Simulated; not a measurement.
# How long does CCSD(T) take for GaN2H3?

GaN2H3 (SMILES [NH-][Ga+][NH2]) has 6 atoms, and is taken here as neutral and with spin multiplicity 1. A run at the CCSD(T)/def2-TZVPP level (152 basis functions) took 13 s, on 2 threads of an Intel Xeon 6975P-C (Granite Rapids). Every run below took under a minute.

Neighbour distances: Ga–N 1.72 to 1.81 Å, N–H 1.01 to 1.02 Å. Single points, run with an electronic-structure code. Each run used 2 threads of an Intel Xeon 6975P-C (Granite Rapids).

| Method | Basis | Energy (hartree) | Correlation energy (hartree) | HOMO–LUMO gap (eV) | Dipole (D) | Wall time | Notes |
| --- | --- | --- | --- | --- | --- | --- | --- |
| PBE0 | def2-TZVPD (155 functions) | −2035.79555 | – | 4.84 | 4.55 | 1.9 s | also forces |
| CCSD(T) | def2-TZVPP (152 functions) | −2034.58266 | −0.69373 | – | – | 13 s | 11 frozen orbitals |

No cost ratio is given, since the runs differ in settings.

Another geometry was used too. Neighbour distances: Ga–N 1.75 to 1.85 Å, N–H 1.02 Å. Single point, computed with an electronic-structure code. Settings: def2-SVP (75 functions); no search from other starts. r²SCAN-D4 took 0.73 s on 2 threads of an Intel Xeon 6975P-C (Granite Rapids). Result: energy −2035.72002 hartree, HOMO–LUMO gap 3.50 eV.

The CCSD(T)/def2-TZVPP run was launched with `dft run input.yaml --threads 2 --pin off --max-ram 4350MiB --events-out events.jsonl --progress --plain --runs-dir runs`.

Times are wall-clock times, each measured once on a host shared with other jobs, which makes it rough. The times of the program are those of a development build of December 2026. Unless noted, its times include a search for a lower state from other starts. The results hold for the settings shown, and need not be converged.
